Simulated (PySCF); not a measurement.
What HSE06 and PBE0 cost for C4H9NSi2

C4H9NSi2 (SMILES N#C[SiH]1CCC[SiH2]1) has 16 atoms, and is taken here as neutral and with spin multiplicity 1. An NMR calculation at the PBE0/pcSseg-1 level (178 basis functions) finished in 44 s in PySCF, on 1 thread of an Arm Neoverse V1. Every run below took under a minute.

Neighbour distances include: Si–Si 2.32 Å, Si–C 1.87 to 1.92 Å, C–N 1.15 Å, C–C 1.53 Å. NMR calculations, run with PySCF 2.14.0 (with in-house routines). Settings: density fitting. Each run used 1 thread of an Arm Neoverse V1.

Method     Basis                     Mean C shielding (ppm)  Mean H shielding (ppm)  HOMO–LUMO gap (eV)  Wall time  Notes
CAM-B3LYP  6-31G (89 functions)      155.5                   30.81                   10.16               14 s
HSE06      MINI (52 functions)       189.3                   28.91                   7.83                14 s       also field gradients
PBE0       pcSseg-1 (178 functions)  140.0                   29.38                   7.48                44 s       also field gradients

No ratio to CAM-B3LYP/6-31G is drawn for HSE06/MINI or PBE0/pcSseg-1, since the runs differ in settings.

Times are wall-clock times, each measured once on a shared host, where other jobs can slow it. Results belong to these settings; their convergence is not shown here.
